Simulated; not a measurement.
# Si2H5Cl3: results and run times by method

Si2H5Cl3 has 10 atoms, and is taken here as neutral and with spin multiplicity 1. A run at the CCSD(T)/def2-TZVPP level (280 basis functions) finished in 2.1 min, on 8 threads of an Arm Neoverse V1. Every run below took under five minutes.

Neighbour distances: Si–Cl 2.03 to 2.55 Å, Si–Si 2.55 Å, Si–H 1.47 to 1.72 Å. The geometry comes from a search for a transition state. Single points, computed with an electronic-structure code. Each run used 8 threads of an Arm Neoverse V1.

| Method | Basis | Energy (hartree) | Correlation energy (hartree) | HOMO–LUMO gap (eV) | Wall time | Notes |
| --- | --- | --- | --- | --- | --- | --- |
| LDA | def2-TZVPP (280 functions) | −1955.88412 | – | – | 1.1 s |  |
| PBE-D4 | def2-TZVPP (280 functions) | −1961.83805 | – | – | 1.6 s |  |
| B97M-V | def2-TZVPP (280 functions) | −1962.18808 | – | – | 6.5 s |  |
| r²SCAN-D4 | def2-TZVPP (280 functions) | −1962.55504 | – | – | 3.5 s |  |
| HF | STO-3G (50 functions) | −1937.79742 | – | – | 0.15 s |  |
| B3LYP-D4 | def2-TZVPP (280 functions) | −1962.79694 | – | – | 2.6 s |  |
| PBE0-D4 | def2-TZVPP (280 functions) | −1962.00279 | – | 5.99 | 2.9 s |  |
| ωB97M-V | def2-TZVPP (280 functions) | −1962.56495 | – | – | 7.5 s |  |
| PBE-QIDH | def2-TZVPP (280 functions) | −1961.56991 | – | – | 4.5 s | 25 frozen orbitals |
| MP2 | def2-QZVPP (500 functions) | −1960.34414 | −0.94121 | – | 15 s | 25 frozen orbitals |
| RPA@PBE | def2-TZVPP (280 functions) | −1960.75221 | −1.48430 | – | 3.6 s | 25 frozen orbitals |
| CCSD(T) | def2-TZVPP (280 functions) | −1960.32282 | −0.97659 | – | 2.1 min | 25 frozen orbitals |

On like hardware and at like settings, PBE-QIDH/def2-TZVPP took about 2.8 times as long as PBE-D4/def2-TZVPP, RPA@PBE/def2-TZVPP about 2.2 times and CCSD(T)/def2-TZVPP about 77 times. No ratio to PBE-D4/def2-TZVPP is drawn for MP2/def2-QZVPP, since the runs differ in settings.

The CCSD(T)/def2-TZVPP run was launched with `dft run in.yaml --threads 8 --pin off --events-out ev --progress --plain --max-ram 19148MiB`.

Times are wall-clock times, each measured once on a shared host, where other jobs can slow it. The times of the program are those of a development build of December 2026. Unless noted, its times include a search for a lower state from other starts. The results hold for the settings shown, and need not be converged.
